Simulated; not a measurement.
# How long does r²SCAN take for BN3H4?

BN3H4 (SMILES N[B-]1=N[NH2+]1) has 8 atoms, and is taken here as neutral and with spin multiplicity 1. A run at the r²SCAN-D4/def2-SVP level (76 basis functions) needed 7.0 s, on 1 thread of an Intel Xeon at 2.5 GHz (Skylake/Cascade Lake). Every run below took under ten seconds.

Neighbour distances: N–N 1.49 Å, B–N 1.34 to 1.53 Å, N–H 1.00 to 1.02 Å. Single points, computed with an electronic-structure code. Each one ran with 1 thread of an Intel Xeon at 2.5 GHz (Skylake/Cascade Lake).
- r²SCAN-D4 (def2-SVP, 76 functions; no search from other starts): 7.0 s; energy −191.24104 hartree, HOMO–LUMO gap 6.00 eV
- HF (STO-3G, 24 functions): 1.1 s; energy −187.88829 hartree

No ratio is drawn from the two times, since the runs differ in settings. A busy host probably lengthened the run of r²SCAN-D4/def2-SVP.

The r²SCAN-D4/def2-SVP run was launched with `dft run input.yaml --threads 1 --pin off --max-ram 2610MiB --events-out events.jsonl --progress --plain --runs-dir runs`.

Times are wall-clock times, each measured once on a shared host, where other jobs can slow it. The times of the program are those of a development build of December 2026. Unless noted, its times include a search for a lower state from other starts. Results belong to these settings; their convergence is not shown here.
